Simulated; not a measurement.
# AlSi2H3: results and run times by method

AlSi2H3 (SMILES [AlH][SiH]=[SiH+]) has 6 atoms, and is taken here with a charge of +1 and with spin multiplicity 2. A run at the r²SCAN-D4/def2-SVP level (69 basis functions) finished in 8.1 s, on 1 thread of an Arm Neoverse V1. Every run below took under ten seconds.

Neighbour distances: Si–Si 2.28 Å, Al–Si 2.43 Å, Si–H 1.49 to 1.53 Å, Al–H 1.60 Å. Single points, run with an electronic-structure code. Settings: unrestricted. Hardware for each run: 1 thread of an Arm Neoverse V1.

| Method | Basis | Energy (hartree) | Wall time | Notes |
| --- | --- | --- | --- | --- |
| r²SCAN-D4 | def2-SVP (69 functions) | −822.47784 | 8.1 s | no search from other starts |
| HF | STO-3G (30 functions) | −811.68653 | 0.97 s |  |

No ratio is drawn from the two times, since the runs differ in settings. ⟨S²⟩ of the unrestricted determinant reaches 0.92, against 0.75 for a pure spin state.

The r²SCAN-D4/def2-SVP run was launched with `dft run input.yaml --threads 1 --pin off --max-ram 2610MiB --events-out events.jsonl --progress --plain --runs-dir runs`.

Times are wall-clock times, each measured once on a shared host, where other jobs can slow it. The times of the program are those of a development build of December 2026. Unless noted, its times include a search for a lower state from other starts. Results belong to these settings; their convergence is not shown here.
